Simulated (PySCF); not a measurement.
# Timings for CH9OPSi2: PBE, B3LYP and more

CH9OPSi2 (SMILES [SiH3]OC[SiH2]P) has 14 atoms, and is taken here as neutral and with spin multiplicity 1. An NMR calculation at the B3LYP/pcSseg-1 level (151 basis functions) needed 19 s in PySCF, on 1 thread of an Arm Neoverse V1. Every run below took under a minute.

Neighbour distances include: Si–P 2.26 Å, Si–O 1.67 Å, Si–C 1.90 Å, C–O 1.41 Å. NMR calculations, computed with PySCF 2.14.0 (with in-house routines). Settings: pcSseg-1 (151 functions); density fitting.

| Method | Mean C shielding (ppm) | Mean H shielding (ppm) | HOMO–LUMO gap (eV) | Wall time | Hardware |
| --- | --- | --- | --- | --- | --- |
| KT3 | 125.2 | 27.61 | 5.65 | 22 s | 1 thread, Arm Neoverse V1 |
| PBE | 120.7 | 27.31 | 5.57 | 23 s | 1 thread, Arm Neoverse V1 |
| B3LYP | 121.9 | 27.69 | 7.16 | 19 s | 1 thread, Arm Neoverse V1 |
| PBE0 | 128.5 | 27.51 | 7.57 | 9.9 s | 1 thread, Intel Xeon 6975P-C (Granite Rapids) |

On like hardware and at like settings, B3LYP took about 0.82 times as long as PBE. A ratio under one can come from fewer iterations or a quieter host. No ratio to PBE is drawn for PBE0, since the runs differ in hardware.

Times are wall-clock times, each measured once on a host shared with other jobs, which makes it rough. The results hold for the settings shown, and need not be converged.
